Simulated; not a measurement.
# C2H8OSi2: results and run times by method

C2H8OSi2 (SMILES C=C([SiH3])[SiH2]O) has 13 atoms, and is taken here as neutral and with spin multiplicity 1. A run at the CCSD(T)/def2-TZVPP level (289 basis functions) finished in 3.1 min, on 4 threads of an Arm Neoverse V2. Every run below took under five minutes.

Neighbour distances include: Si–O 1.65 Å, Si–C 1.86 to 1.87 Å, C–C 1.34 Å, Si–H 1.48 to 1.49 Å. Single points, computed with an electronic-structure code. Hardware for each run: 4 threads of an Arm Neoverse V2.

| Method | Basis | Energy (hartree) | Correlation energy (hartree) | HOMO–LUMO gap (eV) | Dipole (D) | Wall time | Notes |
| --- | --- | --- | --- | --- | --- | --- | --- |
| PBE-D4 | def2-TZVPP (289 functions) | −734.84516 | – | 4.98 | 1.54 | 2.6 s | also forces |
| r²SCAN-D4 | def2-TZVPP (289 functions) | −735.19760 | – | 5.43 | 1.58 | 4.9 s | also forces |
| PBE0-D4 | def2-TZVPP (289 functions) | −734.91665 | – | 7.19 | – | 3.2 s |  |
| ωB97M-V | def2-TZVPP (289 functions) | −735.22262 | – | 11.49 | 1.61 | 12 s | also forces |
| ωB97X-V | def2-TZVPP (289 functions) | −735.19734 | – | 11.73 | – | 8.0 s |  |
| B2PLYP | def2-TZVPP (289 functions) | −734.97178 | – | – | – | 6.0 s | 13 frozen orbitals |
| MP2 | def2-QZVPP (551 functions) | −734.13673 | −0.87311 | – | – | 25 s | 13 frozen orbitals |
| CCSD(T) | def2-TZVPP (289 functions) | −734.14139 | −0.90334 | – | – | 3.1 min | 13 frozen orbitals |

At the same numerical settings on the same kind of machine, r²SCAN-D4/def2-TZVPP took about 1.9 times as long as PBE-D4/def2-TZVPP, and ωB97M-V/def2-TZVPP about 4.6 times. No ratio to PBE-D4/def2-TZVPP is drawn for the other higher levels, since the runs differ in settings.

The CCSD(T)/def2-TZVPP run was launched with `dft run in.yaml --threads 4 --pin off --events-out ev --progress --plain --max-ram 10444MiB`.

Each time is the wall time of a single run on a shared host, where other jobs can slow it. The program was a development build of December 2026, and later builds may differ in speed. Unless noted, its times include a search for a lower state from other starts. Results belong to these settings; their convergence is not shown here.
